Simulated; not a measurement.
# How long does HSE06 take for Mg3Si?

The system is a crystal of composition Mg3Si. A run at the HSE06 level (4 atoms, 6×4×3 k mesh) needed 62 s, on 2 threads of an Intel Xeon 6975P-C (Granite Rapids).

Starting cell: 4 atoms, space group Pmm2, edges of 3.127, 4.935 and 5.196 Å, angles of 90°, 20.05 Å³ per atom. Relaxations of cell and atoms, run with an electronic-structure code. Settings: no spin polarisation.

| Method | Basis | k mesh | Relaxed volume (Å³/atom) | Gap (eV) | Wall time | Hardware | Notes |
| --- | --- | --- | --- | --- | --- | --- | --- |
| PBE | PAW, 420 eV | 14×10×10 | 20.03 | none | 10 min | 1 thread, Arm Neoverse V1 |  |
| PBEsol | PAW, 420 eV | 9×6×5 | 19.47 | none | 47 s | 2 threads, Arm Neoverse V1 | also fields on a grid |
| r²SCAN | PAW, 500 eV | 14×10×10 | 19.69 | none | 7.6 min | 1 thread, virtual AMD Turin (Zen 5) |  |

No ratio to PBE is drawn for r²SCAN, since the runs differ in hardware and settings.

Another cell: 4 atoms, edges of 3.127, 4.935 and 5.196 Å, angles of 90°, 20.05 Å³ per atom. Single point with forces, stress, Bader charges and populations, computed with an electronic-structure code. Settings: plane waves to 420 eV with PAW; a 6×4×3 k mesh; no spin polarisation. HSE06 took 62 s on 2 threads of an Intel Xeon 6975P-C (Granite Rapids). Result: no gap, pressure −1.1 GPa, largest force 0.090 eV/Å.

The HSE06 run was launched with `dft run input.yaml --threads 2 --pin off --max-ram 5632MiB --backend cpu --events-out ev --progress --plain --runs-dir out`.

Times are wall-clock times, each measured once on a host shared with other jobs, which makes it rough. The times of the program are those of a development build of December 2026. Results belong to these settings; their convergence is not shown here.
